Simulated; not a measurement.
# What BLYP and r²SCAN cost for CH4ClSSi

CH4ClSSi has 8 atoms, and is taken here with a charge of +1 and with spin multiplicity 1. A run at the r²SCAN/x2c-TZVPPall level (213 basis functions) took 4.4 s, on 4 threads of an Intel Xeon 6975P-C (Granite Rapids). Every run below took under ten seconds.

Neighbour distances include: Si–Cl 2.06 Å, Si–S 2.11 Å, Si–C 1.86 Å, Si–H 1.48 Å. Single points, computed with an electronic-structure code. Each one ran with 4 threads of an Intel Xeon 6975P-C (Granite Rapids).

| Method | Basis | Energy (hartree) | Wall time | Notes |
| --- | --- | --- | --- | --- |
| BLYP-D4 | def2-SVP (88 functions) | −1190.42496 | 1.1 s | scalar-relativistic |
| r²SCAN | x2c-TZVPPall (213 functions) | −1191.13289 | 4.4 s |  |

No cost ratio is given, since the runs differ in settings.

The r²SCAN/x2c-TZVPPall run was launched with `dft run in.yaml --threads 4 --pin off --events-out ev --progress --plain --max-ram 10444MiB`.

Times are wall-clock times, each measured once on a shared host, where other jobs can slow it. The times of the program are those of a development build of December 2026. Unless noted, its times include a search for a lower state from other starts. The results hold for the settings shown, and need not be converged.
